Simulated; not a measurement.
What PBE and PBE0 cost for GeH3F3

GeH3F3 has 7 atoms, and is taken here as neutral and with spin multiplicity 1. A geometry optimisation at the PBE0-D4/def2-SVP level (89 basis functions) needed 14 s, on 2 threads of an Arm Neoverse V1. Every run below took under a minute.

Neighbour distances at the start: Ge–F 1.70 to 1.71 Å, Ge–H 1.52 Å, H–H 0.72 Å. No bond of normal length joins GeHF3 and H2, which come within 2.13 Å. Geometry optimisation, run with an electronic-structure code. Settings: def2-SVP (89 functions). PBE0-D4 took 14 s on 2 threads of an Arm Neoverse V1. Result: energy −2377.35991 hartree, dipole 2.49 D.

Neighbour distances at the start: Ge–F 1.71 to 1.74 Å, Ge–H 1.53 Å, H–H 0.72 Å. No bond of normal length joins GeHF3 and H2, which come within 2.13 Å. Geometry optimisation, computed with an electronic-structure code. Settings: def2-SVP (89 functions). PBE took 24 s on 2 threads of an Arm Neoverse V1. Result: energy −2377.30340 hartree, dipole 2.24 D.

The PBE0-D4 run was launched with:
    dft run input.yaml --threads 2 --pin off --max-ram 3072MiB --backend cpu --events-out ev --progress --plain --runs-dir out

Each time is the wall time of a single run on a shared host, where other jobs can slow it. The program was a development build of December 2026, and later builds may differ in speed. Unless noted, its times include a search for a lower state from other starts. The results hold for the settings shown, and need not be converged.
